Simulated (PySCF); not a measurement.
# C6H6O3: results and run times by method

C6H6O3 (SMILES COC(=O)C1=CCC1=O) has 15 atoms, and is taken here as neutral and with spin multiplicity 1. An NMR calculation at the PBE0/pcSseg-1 level (183 basis functions) needed 21 s in PySCF, on 1 thread of an Intel Xeon Platinum 8375C (Ice Lake).

Neighbour distances: C–O 1.19 to 1.42 Å, C–C 1.35 to 1.55 Å, C–H 1.07 to 1.09 Å. NMR calculation, computed with PySCF 2.14.0 (with in-house routines). Settings: pcSseg-1 (183 functions); density fitting. PBE0 took 21 s on 1 thread of an Intel Xeon Platinum 8375C (Ice Lake). Result: mean C shielding 56.1 ppm, mean H shielding 27.08 ppm, HOMO–LUMO gap 5.21 eV.

Neighbour distances: C–O 1.19 to 1.42 Å, C–C 1.35 to 1.55 Å, C–H 1.07 to 1.09 Å. NMR calculation with field gradients and a triplet excitation, computed with PySCF 2.14.0 (with in-house routines). Settings: 6-31++G** (198 functions); density fitting; continuum solvent, tetrahydrofuran. PBE took 24 s on 1 thread of an Arm Neoverse V2. Result: mean C shielding 71.2 ppm, mean H shielding 26.94 ppm, HOMO–LUMO gap 2.96 eV.

Times are wall-clock times, each measured once on a host shared with other jobs, which makes it rough. Results belong to these settings; their convergence is not shown here.
